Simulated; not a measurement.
# What r²SCAN and CCSD(T) cost for MgNO2Br

MgNO2Br (SMILES O=[N+]1[O][Mg-]1[Br]) has 5 atoms, and is taken here as neutral and with spin multiplicity 1. A run at the CCSD(T)/def2-SVP level (92 basis functions) needed 7.8 s, on 2 threads of an Arm Neoverse V2. Every run below took under ten seconds.

Neighbour distances: Mg–Br 2.33 Å, Mg–O 1.95 Å, Mg–N 2.12 Å, N–O 1.19 to 1.34 Å. Single points, computed with an electronic-structure code. Each one ran with 2 threads of an Arm Neoverse V2.
- PBE0 (def2-TZVPD, 209 functions; also forces): 6.6 s; energy −2978.94082 hartree, HOMO–LUMO gap 5.76 eV, dipole 0.59 D
- MP2 (def2-TZVPP, 173 functions; 13 frozen orbitals): 3.3 s; energy −2977.44799 hartree, correlation energy −1.14018 hartree
- CCSD(T) (def2-SVP, 92 functions; 13 frozen orbitals): 7.8 s; energy −2976.49658 hartree, correlation energy −0.83310 hartree

No ratio to PBE0/def2-TZVPD is drawn for MP2/def2-TZVPP or CCSD(T)/def2-SVP, since the runs differ in settings.

Another geometry was used too. Neighbour distances: Mg–Br 2.30 Å, Mg–O 1.89 Å, Mg–N 1.92 Å, N–O 1.20 to 1.28 Å. Single point, run with an electronic-structure code. Settings: def2-SVP (92 functions); no search from other starts. r²SCAN-D4 took 1.5 s on 2 threads of an Arm Neoverse V2. Result: energy −2978.78906 hartree.

The CCSD(T)/def2-SVP run was launched with `dft run input.yaml --threads 2 --pin off --max-ram 4350MiB --events-out events.jsonl --progress --plain --runs-dir runs`.

Each time is the wall time of a single run on a shared host, where other jobs can slow it. The times of the program are those of a development build of December 2026. Unless noted, its times include a search for a lower state from other starts. The results hold for the settings shown, and need not be converged.
